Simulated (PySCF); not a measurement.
# What PBE and PBE0 cost for C5H7Cl

C5H7Cl (SMILES CC12CC1C2Cl) has 13 atoms, and is taken here as neutral and with spin multiplicity 1. An NMR calculation at the PBE0/pcSseg-1 level (144 basis functions) finished in 13 s in PySCF, on 1 thread of an Intel Xeon Platinum 8375C (Ice Lake). Every run below took under a minute.

Neighbour distances: C–Cl 1.78 Å, C–C 1.49 to 1.50 Å, C–H 1.07 to 1.09 Å. NMR calculations, computed with PySCF 2.14.0 (with in-house routines). Settings: pcSseg-1 (144 functions); density fitting. Hardware for each run: 1 thread of an Intel Xeon Platinum 8375C (Ice Lake).

| Method | Mean C shielding (ppm) | Mean H shielding (ppm) | HOMO–LUMO gap (eV) | Wall time | Notes |
| --- | --- | --- | --- | --- | --- |
| PBE | 149.4 | 29.61 | 6.62 | 19 s |  |
| PBE0 | 155.5 | 29.70 | 8.79 | 13 s | also field gradients |

No cost ratio is given, since the runs differ in settings.

Each time is the wall time of a single run on a host shared with other jobs, which makes it rough. Results belong to these settings; their convergence is not shown here.
